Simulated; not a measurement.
Timings for Ga4As5: PBE, r²SCAN and more

Ga4As5 has 9 atoms, and is taken here with a charge of −1 and with spin multiplicity 3, which need not be its ground state. A run at the r²SCAN-D4/def2-SVP level (288 basis functions) took 96 s, on 4 threads of an Intel Xeon at 2.5 GHz, building on an earlier run.

Neighbour distances: As–As 2.46 Å, Ga–As 2.31 to 2.57 Å, Ga–Ga 2.84 to 3.00 Å. Single points, run with an electronic-structure code. Settings: unrestricted; no search from other starts. Hardware for each run: 4 threads of an Intel Xeon at 2.5 GHz.

Method     Basis                     Energy (hartree)  Wall time  Notes
PBE-D4     def2-SVP (288 functions)  −18873.97569      22 s       started from an earlier run
r²SCAN-D4  def2-SVP (288 functions)  −18876.73968      96 s       started from an earlier run
HF         STO-3G (162 functions)    −18650.48160      6.8 min

No ratio to PBE-D4/def2-SVP is drawn for r²SCAN-D4/def2-SVP, because of a start from an earlier run. The highest filled level lies above zero in at least one run, where the extra charge is then held only by the finite basis. ⟨S²⟩ of the unrestricted determinant reaches 5.06, against 2.00 for a pure spin state.

The r²SCAN-D4/def2-SVP run was launched with:
    dft run in.yaml --threads 4 --pin off --events-out ev --progress --plain --max-ram 6963MiB

Times are wall-clock times, each measured once on a host shared with other jobs, which makes it rough. The times of the program are those of a development build of December 2026. Results belong to these settings; their convergence is not shown here.
